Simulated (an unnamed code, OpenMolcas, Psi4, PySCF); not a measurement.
How long does CCSD(T) take for KCl?

KCl has 2 atoms, and is taken here with a charge of +1 and with spin multiplicity 2. A run at the CCSD(T)/def2-TZVPPD level (87 basis functions) finished in 35 s in the unnamed code, on 1 thread of an Intel Xeon Platinum 8259CL (Cascade Lake).

Neighbour distances: K–Cl 2.68 Å. Single points, computed with the unnamed code. Settings: unrestricted.

Method    Basis                       Energy (hartree)  Correlation energy (hartree)  Wall time  Hardware                                             Notes
PBE       def2-TZVPPD (87 functions)  −1059.48381       –                             43 s       1 thread, Intel Xeon Platinum 8259CL (Cascade Lake)
SVWN5     def2-TZVPPD (87 functions)  −1056.66636       –                             17 s       1 thread, Intel Xeon Platinum 8259CL (Cascade Lake)
r²SCAN    def2-TZVPPD (87 functions)  −1059.82807       –                             1.9 min    1 thread, Intel Xeon Platinum 8259CL (Cascade Lake)
HF        def2-TZVPPD (87 functions)  −1058.47416       –                             11 s       1 thread, Intel Xeon Platinum 8259CL (Cascade Lake)
B3LYP     def2-TZVPPD (87 functions)  −1059.92331       –                             20 s       1 thread, Intel Xeon Platinum 8259CL (Cascade Lake)
HSE06     def2-TZVPPD (87 functions)  −1059.55678       –                             29 s       1 thread, Intel Xeon Platinum 8259CL (Cascade Lake)
PBE0      def2-TZVPPD (87 functions)  −1059.57280       –                             22 s       1 thread, Intel Xeon Platinum 8259CL (Cascade Lake)
B2PLYP    def2-TZVPPD (87 functions)  −1059.61955       –                             33 s       1 thread, Intel Xeon Platinum 8259CL (Cascade Lake)  10 frozen orbitals
MP2       def2-TZVPPD (87 functions)  −1058.78888       −0.31472                      15 s       1 thread, Intel Xeon Platinum 8259CL (Cascade Lake)  10 frozen orbitals
RPA@PBE   def2-TZVPPD (87 functions)  −1058.99018       −0.53020                      54 s       1 thread, Intel Xeon Platinum 8259CL (Cascade Lake)  10 frozen orbitals
CCSD(T)   def2-TZVPPD (87 functions)  −1058.83118       −0.35702                      35 s       1 thread, Intel Xeon Platinum 8259CL (Cascade Lake)  10 frozen orbitals
CCSDT     STO-3G (22 functions)       −1047.57317       −0.01448                      1.8 s      1 thread, Arm Neoverse V1                            10 frozen orbitals
CCSDT(Q)  STO-3G (22 functions)       −1047.57315       −0.01446                      4.2 s      1 thread, Arm Neoverse V1                            10 frozen orbitals
CCSDTQ    STO-3G (22 functions)       −1047.57315       −0.01446                      2.0 min    1 thread, Arm Neoverse V1                            10 frozen orbitals
full CI   STO-3G (22 functions)       −1047.57315       –                             1.8 s      1 thread, Arm Neoverse V1                            10 frozen orbitals

No ratio to PBE/def2-TZVPPD is drawn for the higher levels, because of different hardware or settings or searches for a lower state. MP2/def2-TZVPPD gives 88 % of the correlation energy of CCSD(T)/def2-TZVPPD.

The geometry is the same as above. Single points, run with Psi4 1.11. Settings: def2-TZVPPD (87 functions); unrestricted.

Method      Energy (hartree)  Correlation energy (hartree)  Notes
PBE         −1059.48381       –
M06-L       −1059.88349       –                             also forces
HF          −1058.46632       –                             also forces
HSE06       −1059.61148       –                             also forces
DSD-PBEP86  −1059.22125       –                             10 frozen orbitals; density fitting for correlation
MP2         −1058.78123       −0.31492                      10 frozen orbitals
MP3         −1058.81484       −0.34853                      10 frozen orbitals
CCSD(T)     −1058.82377       −0.35746                      10 frozen orbitals

No ratio to PBE is drawn for the higher levels, since the runs differ in hardware or settings. MP2 gives 88 % of the correlation energy of CCSD(T). A busy host probably lengthened the run of CCSD(T).

The geometry is the same as above. Single points, computed with PySCF 2.14.0. Settings: STO-3G (22 functions); unrestricted.

Method   Energy (hartree)  Correlation energy (hartree)  Notes
PBE      −1048.35619       –
r²SCAN   −1048.77222       –
HF       −1047.54503       –
B3LYP    −1048.79105       –
B2PLYP   −1048.47938       –                             10 frozen orbitals
MP2      −1047.55719       −0.01216                      10 frozen orbitals
CISD     −1047.55868       −0.01365                      10 frozen orbitals
CCSD(T)  −1047.55909       −0.01406                      10 frozen orbitals
CCSDT    −1047.55912       −0.01409                      10 frozen orbitals

No ratio to PBE is drawn for the higher levels, because of a very short run.

The geometry is the same as above. Single points, computed with OpenMolcas 26.06. Settings: def2-TZVPPD (87 functions). Each one ran with 1 thread of an Intel Xeon 6975P-C (Granite Rapids).

Method   Energy (hartree)  Notes
PBE      −1059.48381       unrestricted
TPSS     −1059.93308       unrestricted
HF       −1058.47416       unrestricted
PBE0     −1059.57280       unrestricted
CCSD(T)  −1058.83112       10 frozen orbitals; restricted open-shell

The CCSD(T)/def2-TZVPPD (unnamed code) run was launched with:
    dft run in.yaml --threads 1 --pin off --max-ram 3480MiB --events-out events.jsonl --progress --plain --runs-dir runs

Times are wall-clock times, each measured once on a host shared with other jobs, which makes it rough. The unnamed code was a development build of December 2026, and later builds may differ in speed. Unless noted, its times include a search for a lower state from other starts. The results hold for the settings shown, and need not be converged.
